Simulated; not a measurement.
Timings for BHSe: PBE, CCSD(T) and more

BHSe has 3 atoms, and is taken here as neutral and with spin multiplicity 1. A run at the CCSD(T)/def2-QZVPP level (176 basis functions) needed 16 s, on 1 thread of an Arm Neoverse V1. Every run below took under a minute.

Neighbour distances: B–Se 1.97 Å, Se–H 1.48 Å. Single points, run with an electronic-structure code. Settings: def2-QZVPP (176 functions). Hardware for each run: 1 thread of an Arm Neoverse V1.

Method   Energy (hartree)  Correlation energy (hartree)  Wall time  Notes
BLYP     −2426.99077       –                             11 s       unrestricted
PBE      −2426.55678       –                             10 s       unrestricted
B97M-V   −2426.52983       –                             41 s       unrestricted
r²SCAN   −2426.92519       –                             32 s       unrestricted
HF       −2425.07448       –                             20 s       unrestricted
B3LYP    −2426.99943       –                             17 s       unrestricted
PBE0     −2426.63333       –                             36 s       unrestricted
ωB97M-V  −2426.81037       –                             21 s       unrestricted
B2PLYP   −2426.51821       –                             48 s       15 frozen orbitals; unrestricted
CCSD(T)  −2425.36082       −0.29078                      16 s       15 frozen orbitals

No ratio to PBE is drawn for the higher levels, because of different settings or searches for a lower state. ⟨S²⟩ of the unrestricted determinant reaches 0.41, against 0.00 for a pure spin state.

The CCSD(T) run was launched with:
    dft run in.yaml --threads 1 --pin off --events-out ev --progress --plain --max-ram 2393MiB

Times are wall-clock times, each measured once on a host shared with other jobs, which makes it rough. The program was a development build of December 2026, and later builds may differ in speed. Unless noted, its times include a search for a lower state from other starts. Results belong to these settings; their convergence is not shown here.
